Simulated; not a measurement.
# What r²SCAN and CCSD(T) cost for C4H3BF3NO

C4H3BF3NO (SMILES Bc1coc(C(F)(F)F)n1) has 13 atoms, and is taken here as neutral and with spin multiplicity 1. A run at the CCSD(T)/def2-SVP level (155 basis functions) needed 2.8 min, on 2 threads of an Intel Xeon at 2.5 GHz (Skylake/Cascade Lake). Every run below took under five minutes.

Neighbour distances include: C–F 1.33 to 1.34 Å, C–O 1.35 to 1.37 Å, C–N 1.28 to 1.41 Å, C–C 1.38 to 1.50 Å. Single points, computed with an electronic-structure code. Hardware for each run: 2 threads of an Intel Xeon at 2.5 GHz (Skylake/Cascade Lake).
- MP2 (def2-TZVPP, 352 functions; 10 frozen orbitals): 40 s; energy −607.63072 hartree, correlation energy −1.87806 hartree
- CCSD(T) (def2-SVP, 155 functions; 10 frozen orbitals): 2.8 min; energy −606.58627 hartree, correlation energy −1.56073 hartree

No ratio is drawn from the two times, since the runs differ in settings.

Another geometry was used too. Neighbour distances include: C–F 1.33 to 1.34 Å, C–O 1.34 to 1.35 Å, C–N 1.29 to 1.38 Å, C–C 1.38 to 1.50 Å. Single point, computed with an electronic-structure code. Settings: def2-SVP (155 functions); no search from other starts. r²SCAN-D4 took 7.8 s on 2 threads of an Intel Xeon at 2.5 GHz (Skylake/Cascade Lake). Result: energy −607.79918 hartree, HOMO–LUMO gap 4.44 eV.

The CCSD(T)/def2-SVP run was launched with `dft run input.yaml --threads 2 --pin off --max-ram 5220MiB --events-out events.jsonl --progress --plain --runs-dir runs`.

Each time is the wall time of a single run on a host shared with other jobs, which makes it rough. The times of the program are those of a development build of December 2026. Unless noted, its times include a search for a lower state from other starts. The results hold for the settings shown, and need not be converged.
